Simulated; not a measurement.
# The cost of calculations on B2SiH5OCl

B2SiH5OCl (SMILES BO[SiH](B)Cl) has 10 atoms, and is taken here as neutral and with spin multiplicity 1. A run at the r²SCAN-D4/def2-SVP level (103 basis functions) took 1.2 s, on 2 threads of an Intel Xeon 6975P-C (Granite Rapids). Every run below took under ten seconds.

Neighbour distances include: Si–Cl 2.04 Å, Si–O 1.63 Å, B–Si 1.96 Å, B–O 1.31 Å. Single points, computed with an electronic-structure code. Hardware for each run: 2 threads of an Intel Xeon 6975P-C (Granite Rapids).
- r²SCAN-D4 (def2-SVP, 103 functions; no search from other starts): 1.2 s; energy −877.22433 hartree, HOMO–LUMO gap 3.17 eV
- HF (STO-3G, 38 functions): 0.18 s; energy −865.78372 hartree

No cost ratio is given, since the runs differ in settings.

The r²SCAN-D4/def2-SVP run was launched with `dft run input.yaml --threads 2 --pin off --max-ram 4350MiB --events-out events.jsonl --progress --plain --runs-dir runs`.

Times are wall-clock times, each measured once on a host shared with other jobs, which makes it rough. The program was a development build of December 2026, and later builds may differ in speed. Unless noted, its times include a search for a lower state from other starts. The results hold for the settings shown, and need not be converged.
